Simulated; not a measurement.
# AlBSiH4O: results and run times by method

AlBSiH4O (SMILES O=B[SiH2][AlH2]) has 8 atoms, and is taken here as neutral and with spin multiplicity 1. A run at the CCSD(T)/def2-TZVPP level (202 basis functions) finished in 48 s, on 2 threads of an Arm Neoverse V1. Every run below took under a minute.

Neighbour distances include: Al–Si 2.46 Å, B–Si 1.99 Å, B–O 1.20 Å, Si–H 1.49 Å. Single points, computed with an electronic-structure code. Settings: def2-TZVPP (202 functions). Hardware for each run: 2 threads of an Arm Neoverse V1.

| Method | Energy (hartree) | Correlation energy (hartree) | HOMO–LUMO gap (eV) | Wall time | Notes |
| --- | --- | --- | --- | --- | --- |
| PBE-D4 | −634.07576 | – | – | 2.4 s |  |
| r²SCAN-D4 | −634.37220 | – | – | 4.3 s |  |
| B3LYP-D4 | −634.54644 | – | – | 3.1 s |  |
| PBE0-D4 | −634.12927 | – | 5.59 | 2.9 s |  |
| ωB97M-V | −634.40321 | – | – | 9.0 s |  |
| CCSD(T) | −633.40021 | −0.58396 | – | 48 s | 12 frozen orbitals |

With matching settings and hardware, r²SCAN-D4 took about 1.8 times as long as PBE-D4, ωB97M-V about 3.8 times and CCSD(T) about 20 times.

The CCSD(T) run was launched with `dft run in.yaml --threads 2 --pin off --events-out ev --progress --plain --max-ram 4352MiB`.

Times are wall-clock times, each measured once on a host shared with other jobs, which makes it rough. The times of the program are those of a development build of December 2026. Unless noted, its times include a search for a lower state from other starts. Results belong to these settings; their convergence is not shown here.
